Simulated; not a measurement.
# How long does CCSDT(Q) take for WGe?

WGe has 2 atoms, and is taken here with a charge of +1 and with spin multiplicity 6, which need not be its ground state. A run at the CCSDT(Q)/def2-TZVPP level (104 basis functions) took 50 s, on one NVIDIA H100 GPU and 2 threads of an AMD EPYC 7R13 (Zen 3). Every run below took under a minute.

Neighbour distances: W–Ge 2.46 Å. Single points, run with an electronic-structure code. Settings: core potential.

| Method | Basis | Energy (hartree) | Correlation energy (hartree) | Wall time | Hardware | Notes |
| --- | --- | --- | --- | --- | --- | --- |
| PBE | def2-TZVPP (104 functions) | −2143.42300 | – | 15 s | 1 × NVIDIA H100 + 2 threads, AMD EPYC 7R13 (Zen 3) | unrestricted |
| revPBE | def2-TZVPP (104 functions) | −2143.62010 | – | 26 s | 1 × NVIDIA H100 + 2 threads, AMD EPYC 7R13 (Zen 3) | unrestricted |
| r²SCAN | def2-TZVPP (104 functions) | −2143.72351 | – | 13 s | 1 × NVIDIA H100 + 2 threads, AMD EPYC 7R13 (Zen 3) | unrestricted; also forces |
| HF | def2-TZVPP (104 functions) | −2141.47342 | – | 29 s | 1 thread, AMD EPYC 7R13 (Zen 3) | unrestricted |
| B3LYP | def2-TZVPP (104 functions) | −2143.75987 | – | 15 s | 1 × NVIDIA H100 + 2 threads, AMD EPYC 7R13 (Zen 3) | unrestricted |
| PBE0 | def2-TZVPP (104 functions) | −2143.42580 | – | 15 s | 1 × NVIDIA H100 + 2 threads, AMD EPYC 7R13 (Zen 3) | unrestricted; also forces |
| ωB97M-V | def2-TZVPP (104 functions) | −2143.48459 | – | 29 s | 1 × NVIDIA H100 + 2 threads, AMD EPYC 7R13 (Zen 3) | unrestricted; also forces |
| B2PLYP | def2-TZVPP (104 functions) | −2143.08411 | – | 32 s | 1 × NVIDIA H100 + 2 threads, AMD EPYC 7R13 (Zen 3) | 18 frozen orbitals; unrestricted |
| MP2 | def2-SVP (64 functions) | −2141.31826 | −0.13495 | 8.0 s | 1 thread, Arm Neoverse V1 | 18 frozen orbitals; restricted open-shell |
| RPA@PBE | def2-TZVPP (104 functions) | −2141.77503 | −0.35006 | 30 s | 1 × NVIDIA H100 + 2 threads, AMD EPYC 7R13 (Zen 3) | 18 frozen orbitals; unrestricted |
| CCSD(T) | def2-TZVPP (104 functions) | −2141.66363 | −0.20492 | 23 s | 1 × NVIDIA H100 + 2 threads, AMD EPYC 7R13 (Zen 3) | 18 frozen orbitals; restricted open-shell |
| CCSD(T) | def2-QZVPP (170 functions) | −2141.71518 | −0.21352 | 44 s | 1 × NVIDIA H100 + 2 threads, AMD EPYC 7R13 (Zen 3) | 18 frozen orbitals; restricted open-shell |
| CCSDT(Q) | def2-TZVPP (104 functions) | −2141.66599 | −0.20728 | 50 s | 1 × NVIDIA H100 + 2 threads, AMD EPYC 7R13 (Zen 3) | 18 frozen orbitals; restricted open-shell |

No ratio to PBE/def2-TZVPP is drawn for the higher levels, because of different hardware or settings or searches for a lower state. ⟨S²⟩ of the unrestricted determinant reaches 9.34, against 8.75 for a pure spin state. CCSDT(Q)/def2-TZVPP lies 2.36 millihartree below CCSD(T)/def2-TZVPP. The T1 diagnostic reaches 0.059, so coupled cluster is less dependable here than usual.

The CCSDT(Q)/def2-TZVPP run was launched with `dft run in.yaml --threads 2 --pin off --events-out ev --progress --plain --max-ram 24576MiB --backend cuda --devices 0, --max-vram 18GiB`.

Times are wall-clock times, each measured once on a shared host, where other jobs can slow it. Other jobs may have used the GPU too. The times of the program are those of a development build of December 2026. Unless noted, its times include a search for a lower state from other starts. Results belong to these settings; their convergence is not shown here.
